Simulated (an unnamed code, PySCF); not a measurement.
# How long does CCSD(T) take for SiAsH5O?

SiAsH5O (SMILES [SiH3]O[AsH2]) has 8 atoms, and is taken here as neutral and with spin multiplicity 1. A run at the CCSD(T)/def2-TZVPP level (191 basis functions) needed 92 s in the unnamed code, on 2 threads of an Arm Neoverse V1.

Neighbour distances: As–O 1.80 Å, Si–O 1.64 Å, As–H 1.53 Å, Si–H 1.48 to 1.49 Å. Single points, computed with the unnamed code. Each one ran with 2 threads of an Arm Neoverse V1.

| Method | Basis | Energy (hartree) | Correlation energy (hartree) | HOMO–LUMO gap (eV) | Dipole (D) | Wall time | Notes |
| --- | --- | --- | --- | --- | --- | --- | --- |
| BLYP-D4 | def2-TZVPP (191 functions) | −2603.70514 | – | 4.66 | – | 2.5 s |  |
| revPBE-D4 | def2-TZVPP (191 functions) | −2603.41444 | – | 4.70 | – | 2.6 s |  |
| B97M-V | def2-TZVPP (191 functions) | −2603.15863 | – | 5.23 | – | 12 s |  |
| r²SCAN-D4 | def2-TZVPP (191 functions) | −2603.59244 | – | 5.17 | 0.93 | 6.0 s | also forces |
| HSE06-D4 | def2-TZVPP (191 functions) | −2603.18030 | – | 5.95 | – | 4.3 s |  |
| LC-ωPBE | def2-TZVPP (191 functions) | −2603.23128 | – | 11.63 | – | 3.5 s |  |
| PBE0-D4 | def2-TZVPP (191 functions) | −2603.18935 | – | 6.73 | – | 3.5 s |  |
| PBE-QIDH | def2-TZVPP (191 functions) | −2602.77052 | – | – | – | 7.0 s | 15 frozen orbitals |
| MP2 | def2-QZVPP (366 functions) | −2601.99390 | −0.94786 | – | – | 23 s | 15 frozen orbitals |
| RPA@PBE | def2-TZVPP (191 functions) | −2601.98535 | −1.05614 | – | – | 5.5 s | 15 frozen orbitals |
| CCSD(T) | def2-TZVPP (191 functions) | −2601.67814 | −0.69155 | – | – | 92 s | 15 frozen orbitals |

On like hardware and at like settings, PBE-QIDH/def2-TZVPP took about 2.8 times as long as BLYP-D4/def2-TZVPP, RPA@PBE/def2-TZVPP about 2.2 times and CCSD(T)/def2-TZVPP about 36 times. No ratio to BLYP-D4/def2-TZVPP is drawn for r²SCAN-D4/def2-TZVPP or MP2/def2-QZVPP, since the runs differ in settings.

Another geometry was used too. Neighbour distances: As–O 1.79 Å, Si–O 1.65 Å, As–H 1.54 Å, Si–H 1.48 to 1.49 Å. Single points, run with PySCF 2.14.0. Settings: def2-TZVPP (191 functions); density fitting. Each one ran with 2 threads of an Intel Xeon Platinum 8259CL (Cascade Lake).

| Method | Energy (hartree) | HOMO–LUMO gap (eV) | Dipole (D) | Notes |
| --- | --- | --- | --- | --- |
| PBE-D4 | −2603.09523 | 4.92 | 0.99 |  |
| r²SCAN-D4 | −2603.59415 | 5.47 | 1.04 |  |
| B3LYP-D4 | −2603.74915 | 6.62 | 1.08 |  |
| PBE-QIDH | −2602.72505 | – | – | 20 frozen orbitals |

The CCSD(T)/def2-TZVPP run was launched with `dft run in.yaml --threads 2 --pin off --events-out ev --progress --plain --max-ram 4352MiB`.

Each time is the wall time of a single run on a shared host, where other jobs can slow it. The unnamed code was a development build of December 2026, and later builds may differ in speed. Unless noted, its times include a search for a lower state from other starts. Results belong to these settings; their convergence is not shown here.
